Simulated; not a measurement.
# LiNbO2 at 3 levels of theory: results, times and hardware

The system is a crystal of composition LiNbO2. A run at the r²SCAN level (4 atoms, 12×12×12 k mesh) finished in 7.6 s, on 1 thread of an AMD EPYC 9R45 (Zen 5). Every run below took under a minute.

Cell: 4 atoms, space group R3m, edges of 5.606 Å, angles of 30.1°, 9.83 Å³ per atom. Single points with forces and stress, run with an electronic-structure code. Settings: a 12×12×12 k mesh; no spin polarisation. Hardware for each run: 1 thread of an AMD EPYC 9R45 (Zen 5).

| Method | Basis | Gap (eV) | Pressure (GPa) | Largest force (eV/Å) | Wall time | Notes |
| --- | --- | --- | --- | --- | --- | --- |
| PBE | PAW, 420 eV | 1.65 | 0.0 | 0.002 | 31 s | also bands on a path, DOS, Bader charges, populations and fields on a grid |
| r²SCAN | PAW, 500 eV | 1.85 | −3.9 | 0.148 | 7.6 s |  |

No cost ratio is given, since the runs differ in settings.

Starting cell: 4 atoms, space group R3m, edges of 5.965 Å, angles of 29.8°, 11.58 Å³ per atom. Relaxation of cell and atoms, computed with an electronic-structure code. Settings: plane waves to 500 eV with PAW; an 8×8×8 k mesh; no spin polarisation. r²SCAN+rVV10 took 45 s on 2 threads of an Intel Xeon Platinum 8259CL (Cascade Lake). Result: relaxed volume 11.62 Å³/atom, gap 0.99 eV.

The r²SCAN run was launched with `dft run input.yaml --threads 1 --pin off --max-ram 2560MiB --backend cpu --events-out ev --progress --plain --runs-dir out`.

Each time is the wall time of a single run on a host shared with other jobs, which makes it rough. The times of the program are those of a development build of December 2026. Gaps are read on the k mesh, which can miss the band edges. The results hold for the settings shown, and need not be converged.
